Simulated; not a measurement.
How long does r²SCAN take for NaAlSi2H3Br?

NaAlSi2H3Br has 8 atoms, and is taken here as neutral and with spin multiplicity 1. A run at the r²SCAN-D4/def2-SVP level (116 basis functions) finished in 3.6 s, on 2 threads of an Arm Neoverse V1. Every run below took under ten seconds.

Neighbour distances include: Al–Br 2.25 Å, Si–Si 2.28 Å, Al–Si 2.43 to 2.49 Å, Na–Si 2.89 Å. Single points, run with an electronic-structure code. Hardware for each run: 2 threads of an Arm Neoverse V1.

Method     Basis                     Energy (hartree)  Wall time  Notes
r²SCAN-D4  def2-SVP (116 functions)  −3558.90383       3.6 s      no search from other starts
HF         STO-3G (57 functions)     −3516.37238       0.36 s

No ratio is drawn from the two times, since the runs differ in settings.

The r²SCAN-D4/def2-SVP run was launched with:
    dft run input.yaml --threads 2 --pin off --max-ram 4350MiB --events-out events.jsonl --progress --plain --runs-dir runs

Each time is the wall time of a single run on a host shared with other jobs, which makes it rough. The program was a development build of December 2026, and later builds may differ in speed. Unless noted, its times include a search for a lower state from other starts. Results belong to these settings; their convergence is not shown here.
